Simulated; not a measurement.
# C5H27O20Sn12 at 5 levels of theory: results, times and hardware

C5H27O20Sn12 has 64 atoms, and is taken here with a charge of +2 and with spin multiplicity 2. A run at the RPA@PBE/def2-SVP level (797 basis functions) finished in 24 s, on one NVIDIA H100 GPU and 11 threads of an AMD EPYC 7R13 (Zen 3), building on an earlier run. Every run below took under a minute.

Neighbour distances include: Sn–Sn 3.29 to 3.42 Å, Sn–O 2.08 to 2.21 Å, Sn–C 2.14 to 2.15 Å, Sn–H 1.71 to 1.72 Å. Single points, run with an electronic-structure code. Settings: unrestricted; no search from other starts; core potential; started from an earlier run. Each one ran with one NVIDIA H100 GPU and 11 threads of an AMD EPYC 7R13 (Zen 3).

| Method | Basis | Energy (hartree) | Correlation energy (hartree) | Wall time | Notes |
| --- | --- | --- | --- | --- | --- |
| PBE-D4 | def2-SVP (797 functions) | −4280.24434 | – | 8.5 s | density fitting |
| r²SCAN-D4 | def2-TZVP (1537 functions) | −4284.41520 | – | 18 s | density fitting |
| PBE0-D4 | def2-SVP (797 functions) | −4280.31705 | – | 12 s | density fitting |
| MP2 | def2-SVP (797 functions) | −4267.42328 | −5.89938 | 25 s | 73 frozen orbitals |
| RPA@PBE | def2-SVP (797 functions) | −4269.91631 | −9.07048 | 24 s | 73 frozen orbitals |

No ratio to PBE-D4/def2-SVP is drawn for the higher levels, because of different settings or a start from an earlier run.

The RPA@PBE/def2-SVP run was launched with `dft run in.yaml --threads 11 --pin off --events-out ev --progress --plain --max-ram 174080MiB --backend cuda --devices 0, --max-vram 75GiB`.

Each time is the wall time of a single run on a host shared with other jobs, which makes it rough. The program was a development build of December 2026, and later builds may differ in speed. Results belong to these settings; their convergence is not shown here.
